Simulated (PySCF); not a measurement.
# What ωB97X-D and PBE0 cost for C6H13GeN

C6H13GeN (SMILES C[N](C)[GeH]1[CH2]C=C[CH2]1) has 21 atoms, and is taken here as neutral and with spin multiplicity 1. An NMR calculation at the PBE0/pcSseg-1 level (225 basis functions) needed 68 s in PySCF, on 1 thread of an Intel Xeon at 2.7 GHz. Every run below took under five minutes.

Neighbour distances include: Ge–N 1.84 Å, Ge–C 1.97 to 1.98 Å, C–N 1.44 Å, C–C 1.34 to 1.50 Å. NMR calculations, run with PySCF 2.14.0 (with in-house routines). Settings: pcSseg-1 (225 functions); density fitting. Each run used 1 thread of an Intel Xeon at 2.7 GHz.

| Method | Mean C shielding (ppm) | Mean H shielding (ppm) | HOMO–LUMO gap (eV) | Wall time | Notes |
| --- | --- | --- | --- | --- | --- |
| PBE0 | 118.2 | 28.29 | 6.45 | 68 s | continuum solvent, dimethylsulfoxide |
| ωB97X-D | 118.4 | 28.53 | 10.12 | 97 s |  |

No cost ratio is given, since the runs differ in settings.

Times are wall-clock times, each measured once on a shared host, where other jobs can slow it. Results belong to these settings; their convergence is not shown here.
